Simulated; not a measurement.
# The cost of calculations on C2H7BOSi

C2H7BOSi (SMILES BOC(=C)[SiH3]) has 12 atoms, and is taken here as neutral and with spin multiplicity 1. A run at the CCSD(T)/def2-TZVPP level (264 basis functions) needed 2.0 min, on 4 threads of an AMD EPYC 7B13 (Zen 3).

Neighbour distances include: Si–C 1.89 Å, C–O 1.38 Å, B–O 1.35 Å, C–C 1.33 Å. Single points, run with an electronic-structure code. Each one ran with 4 threads of an AMD EPYC 7B13 (Zen 3).

| Method | Basis | Energy (hartree) | Correlation energy (hartree) | HOMO–LUMO gap (eV) | Dipole (D) | Wall time | Notes |
| --- | --- | --- | --- | --- | --- | --- | --- |
| PBE-D4 | def2-TZVPP (264 functions) | −469.67838 | – | 4.61 | 0.86 | 2.3 s | also forces |
| r²SCAN-D4 | def2-TZVPP (264 functions) | −469.92786 | – | 5.09 | 0.79 | 4.0 s | also forces |
| B3LYP-D4 | def2-TZVPP (264 functions) | −470.11042 | – | 6.23 | 0.82 | 4.6 s | also forces |
| PBE0-D4 | def2-TZVPP (264 functions) | −469.72429 | – | 6.68 | – | 2.8 s |  |
| ωB97X-V | def2-TZVPP (264 functions) | −469.95981 | – | 11.13 | – | 6.5 s |  |
| B2PLYP | def2-TZVPP (264 functions) | −469.78945 | – | – | – | 5.5 s | 9 frozen orbitals |
| MP2 | def2-QZVPP (508 functions) | −469.22770 | −0.83875 | – | – | 21 s | 9 frozen orbitals |
| CCSD(T) | def2-TZVPP (264 functions) | −469.23904 | −0.86764 | – | – | 2.0 min | 9 frozen orbitals |

At the same numerical settings on the same kind of machine, r²SCAN-D4/def2-TZVPP took about 1.7 times as long as PBE-D4/def2-TZVPP, and B3LYP-D4/def2-TZVPP about 2.0 times. No ratio to PBE-D4/def2-TZVPP is drawn for the other higher levels, since the runs differ in settings.

The CCSD(T)/def2-TZVPP run was launched with `dft run in.yaml --threads 4 --pin off --events-out ev --progress --plain --max-ram 10444MiB`.

Times are wall-clock times, each measured once on a host shared with other jobs, which makes it rough. The program was a development build of December 2026, and later builds may differ in speed. Unless noted, its times include a search for a lower state from other starts. Results belong to these settings; their convergence is not shown here.
